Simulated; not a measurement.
# Hf3TiO8 at 2 levels of theory: results, times and hardware

The system is a crystal of composition Hf3TiO8. A relaxation of cell and atoms at the r²SCAN level (12 atoms, 6×6×6 k mesh) took 2.6 min, on 2 threads of an Intel Xeon Platinum 8488C (Sapphire Rapids). Every run below took under five minutes.

Starting cell: 12 atoms, space group Immm, edges of 5.725 Å, angles of 107.7°, 107.7° and 113.1°, 12.00 Å³ per atom. Relaxation of cell and atoms, run with an electronic-structure code. Settings: plane waves to 500 eV with PAW; a 6×6×6 k mesh; no spin polarisation. r²SCAN took 2.6 min on 2 threads of an Intel Xeon Platinum 8488C (Sapphire Rapids). Result: relaxed volume 12.02 Å³/atom, gap 3.02 eV.

Starting cell: 12 atoms, space group Immm, edges of 5.769 Å, angles of 107.6°, 107.6° and 113.4°, 12.28 Å³ per atom. Relaxation of cell and atoms, run with an electronic-structure code. Settings: plane waves to 420 eV with PAW; a 6×6×6 k mesh; no spin polarisation. PBE took 2.5 min on 2 threads of an Arm Neoverse V1. Result: relaxed volume 12.30 Å³/atom, gap 2.57 eV.

The r²SCAN run was launched with `dft run input.yaml --threads 2 --pin off --max-ram 5120MiB --backend cpu --events-out ev --progress --plain --runs-dir out`.

Times are wall-clock times, each measured once on a host shared with other jobs, which makes it rough. The program was a development build of December 2026, and later builds may differ in speed. Gaps are read on the k mesh, which can miss the band edges. The results hold for the settings shown, and need not be converged.
